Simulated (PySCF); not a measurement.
How long does PBE0 take for C8H6FN?

C8H6FN (SMILES N#CC1=CC2C=CC1C2F) has 16 atoms, and is taken here as neutral and with spin multiplicity 1. A TDDFT calculation at the PBE0/def2-SVPD level (251 basis functions) needed 68 s in PySCF, on 1 thread of an Arm Neoverse V2. Every run below took under five minutes.

Neighbour distances: C–F 1.36 Å, C–N 1.15 Å, C–C 1.32 to 1.55 Å, C–H 1.07 to 1.10 Å. TDDFT calculations with polarisability, run with PySCF 2.14.0 (with in-house routines). Settings: density fitting. Each run used 1 thread of an Arm Neoverse V2.

Method     Basis                      Lowest singlet excitation (eV)  HOMO–LUMO gap (eV)  Wall time  Notes
CAM-B3LYP  pcSseg-1 (200 functions)   4.91                            7.98                41 s       6 singlets; Tamm–Dancoff
PBE0       def2-SVPD (251 functions)  4.43                            5.53                68 s       6 singlets and 2 triplets; also fields on a grid
mPW1PW91   pcSseg-0 (102 functions)   4.75                            5.74                13 s       1 singlet and 5 triplets; Tamm–Dancoff

No ratio to CAM-B3LYP/pcSseg-1 is drawn for PBE0/def2-SVPD or mPW1PW91/pcSseg-0, since the runs differ in settings.

Times are wall-clock times, each measured once on a host shared with other jobs, which makes it rough. Results belong to these settings; their convergence is not shown here.
